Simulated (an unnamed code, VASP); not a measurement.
# How long does r²SCAN take for Al4SbN3?

The system is a crystal of composition Al4SbN3. A run at the r²SCAN level (8 atoms, 6×8×4 k mesh) needed 18 s in the unnamed code, on 4 threads of an Arm Neoverse V2.

Cell: 8 atoms, space group Pm, edges of 5.071, 3.167 and 7.626 Å, angles of 90°, 89.3° and 90°, 15.31 Å³ per atom. Single points with forces, stress and bands on a path, computed with the unnamed code. Settings: a 6×8×4 k mesh; no spin polarisation. Hardware for each run: 4 threads of an Arm Neoverse V2.

| Method | Basis | Gap (eV) | Pressure (GPa) | Largest force (eV/Å) | Wall time | Notes |
| --- | --- | --- | --- | --- | --- | --- |
| PBE | PAW, 420 eV | none | 2.8 | 0.217 | 11 s | also fields on a grid |
| r²SCAN | PAW, 500 eV | none | 0.0 | 0.033 | 18 s |  |

No ratio is drawn from the two times, since the runs differ in settings.

Starting cell: 8 atoms, space group Pm, edges of 5.104, 3.190 and 7.712 Å, angles of 90°, 89.4° and 90°, 15.70 Å³ per atom. Relaxation of cell and atoms, run with VASP 6.6.1. Settings: plane waves to 660 eV with PAW (Al, N, Sb); a 4×8×4 k mesh; no spin polarisation; r²SCAN. Result: relaxed volume 15.30 Å³/atom, no gap.

The r²SCAN (unnamed code) run was launched with `dft run input.yaml --threads 4 --pin off --max-ram 6451MiB --backend cpu --events-out ev --progress --plain --runs-dir out`.

Times are wall-clock times, each measured once on a host shared with other jobs, which makes it rough. The unnamed code was a development build of December 2026, and later builds may differ in speed. The results hold for the settings shown, and need not be converged.
